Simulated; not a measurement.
# The cost of calculations on C2H3AlO

C2H3AlO (SMILES C=[C][Al+][OH]) has 7 atoms, and is taken here with a charge of +1 and with spin multiplicity 2. A run at the r²SCAN-D4/def2-SVP level (75 basis functions) finished in 4.2 s, on 1 thread of an Arm Neoverse V2. Every run below took under ten seconds.

Neighbour distances include: Al–O 1.61 Å, Al–C 1.94 Å, C–C 1.29 Å, O–H 0.96 Å. Single points, computed with an electronic-structure code. Settings: unrestricted. Each run used 1 thread of an Arm Neoverse V2.

| Method | Basis | Energy (hartree) | Wall time | Notes |
| --- | --- | --- | --- | --- |
| r²SCAN-D4 | def2-SVP (75 functions) | −395.03884 | 4.2 s | no search from other starts |
| HF | STO-3G (27 functions) | −389.17063 | 0.34 s |  |

No cost ratio is given, since the runs differ in settings. ⟨S²⟩ of the unrestricted determinant reaches 1.08, against 0.75 for a pure spin state.

The r²SCAN-D4/def2-SVP run was launched with `dft run input.yaml --threads 1 --pin off --max-ram 2610MiB --events-out events.jsonl --progress --plain --runs-dir runs`.

Times are wall-clock times, each measured once on a host shared with other jobs, which makes it rough. The times of the program are those of a development build of December 2026. Unless noted, its times include a search for a lower state from other starts. Results belong to these settings; their convergence is not shown here.
